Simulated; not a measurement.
# What PBE and PBE0 cost for Se4

Se4 has 4 atoms, and is taken here with a charge of +2 and with spin multiplicity 3, which need not be its ground state. A run at the PBE0-D4/def2-TZVP level (192 basis functions) needed 39 s, on 2 threads of an Intel Xeon Platinum 8259CL (Cascade Lake). Every run below took under five minutes.

Neighbour distances: Se–Se 2.33 Å. Single points, run with an electronic-structure code. Settings: def2-TZVP (192 functions); unrestricted; no search from other starts. Hardware for each run: 2 threads of an Intel Xeon Platinum 8259CL (Cascade Lake).
- PBE-D4 (started from an earlier run): 17 s; energy −9604.03293 hartree
- r²SCAN-D4 (started from an earlier run): 2.4 min; energy −9605.39659 hartree
- PBE0-D4: 39 s; energy −9604.31385 hartree

No ratio to PBE-D4 is drawn for r²SCAN-D4 or PBE0-D4, because of different settings or a start from an earlier run.

The PBE0-D4 run was launched with `dft run in.yaml --threads 2 --pin off --events-out ev --progress --plain --max-ram 4352MiB`.

Times are wall-clock times, each measured once on a shared host, where other jobs can slow it. The program was a development build of December 2026, and later builds may differ in speed. Results belong to these settings; their convergence is not shown here.
